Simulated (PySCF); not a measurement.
# C6H7NO2: results and run times by method

C6H7NO2 (SMILES CN=CC1C=COC1=O) has 16 atoms, and is taken here as neutral and with spin multiplicity 1. An NMR calculation at the PBE0/pcSseg-1 level (188 basis functions) took 32 s in PySCF, on 1 thread of an Arm Neoverse V1. Every run below took under a minute.

Neighbour distances: C–O 1.19 to 1.37 Å, C–N 1.25 to 1.43 Å, C–C 1.33 to 1.53 Å, C–H 1.07 to 1.10 Å. NMR calculations, run with PySCF 2.14.0 (with in-house routines). Settings: density fitting. Each run used 1 thread of an Arm Neoverse V1.
- B97-2 (pcseg-1, 161 functions): 15 s; mean C shielding 78.9 ppm, mean H shielding 26.98 ppm, HOMO–LUMO gap 6.37 eV
- PBE0 (pcSseg-1, 188 functions; also field gradients): 32 s; mean C shielding 68.0 ppm, mean H shielding 26.70 ppm, HOMO–LUMO gap 6.68 eV

No ratio is drawn from the two times, since the runs differ in settings.

Times are wall-clock times, each measured once on a host shared with other jobs, which makes it rough. Results belong to these settings; their convergence is not shown here.
